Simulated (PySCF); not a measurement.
# C7H5FS: results and run times by method

C7H5FS (SMILES Fc1ccc(C=S)cc1) has 14 atoms, and is taken here as neutral and with spin multiplicity 1. An NMR calculation at the PBE0/pcSseg-1 level (185 basis functions) needed 19 s in PySCF, on 1 thread of an Arm Neoverse V2. Every run below took under a minute.

Neighbour distances: C–S 1.63 Å, C–F 1.34 Å, C–C 1.38 to 1.44 Å, C–H 1.08 to 1.09 Å. NMR calculations, run with PySCF 2.14.0 (with in-house routines). Settings: pcSseg-1 (185 functions); density fitting. Each one ran with 1 thread of an Arm Neoverse V2.
- B97-D: 28 s; mean C shielding 34.0 ppm, mean H shielding 23.48 ppm, HOMO–LUMO gap 1.79 eV
- PBE0: 19 s; mean C shielding 31.7 ppm, mean H shielding 23.10 ppm, HOMO–LUMO gap 3.76 eV

At the same numerical settings on the same kind of machine, PBE0 took about 0.66 times as long as B97-D. A ratio under one can come from fewer iterations or a quieter host.

Times are wall-clock times, each measured once on a host shared with other jobs, which makes it rough. The results hold for the settings shown, and need not be converged.
